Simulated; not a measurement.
# What PBE and r²SCAN cost for LuRh2In

The system is a crystal of composition LuRh2In. A relaxation of cell and atoms at the r²SCAN level (4 atoms, 12×12×12 k mesh) took 2.1 min, on 1 thread of an Intel Xeon Platinum 8375C (Ice Lake).

Starting cell: 4 atoms, space group Fm-3m, edges of 4.654 Å, angles of 60°, 17.82 Å³ per atom. Relaxations of cell and atoms, computed with an electronic-structure code. Settings: a 12×12×12 k mesh; no spin polarisation.
- PBE (plane waves to 420 eV with PAW): 23 s on 1 thread of an AMD EPYC 9R45 (Zen 5); relaxed volume 17.79 Å³/atom, no gap
- r²SCAN (plane waves to 500 eV with PAW): 2.1 min on 1 thread of an Intel Xeon Platinum 8375C (Ice Lake); relaxed volume 17.31 Å³/atom, no gap

No cost ratio is given, since the runs differ in hardware and settings.

The r²SCAN run was launched with `dft run input.yaml --threads 1 --pin off --max-ram 2560MiB --backend cpu --events-out ev --progress --plain --runs-dir out`.

Times are wall-clock times, each measured once on a host shared with other jobs, which makes it rough. The program was a development build of December 2026, and later builds may differ in speed. Results belong to these settings; their convergence is not shown here.
